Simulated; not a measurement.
# C6H19NZr2 at 2 levels of theory: results, times and hardware

C6H19NZr2 has 28 atoms, and is taken here with a charge of +1 and with spin multiplicity 2. A run at the PBE0-D4/def2-TZVP level (411 basis functions) needed 2.8 min, on 4 threads of an Arm Neoverse V2.

Neighbour distances include: Zr–Zr 3.60 Å, Zr–N 2.04 Å, Zr–C 2.23 Å, N–H 1.04 Å. Single points, computed with an electronic-structure code. Settings: def2-TZVP (411 functions); unrestricted; no search from other starts; core potential. Hardware for each run: 4 threads of an Arm Neoverse V2.

| Method | Energy (hartree) | Wall time | Notes |
| --- | --- | --- | --- |
| PBE-D4 | −388.45099 | 24 s | started from an earlier run |
| PBE0-D4 | −388.41895 | 2.8 min |  |

No cost ratio is given, since the runs differ in settings.

The PBE0-D4 run was launched with `dft run in.yaml --threads 4 --pin off --events-out ev --progress --plain --max-ram 6963MiB`.

Each time is the wall time of a single run on a shared host, where other jobs can slow it. The program was a development build of December 2026, and later builds may differ in speed. The results hold for the settings shown, and need not be converged.
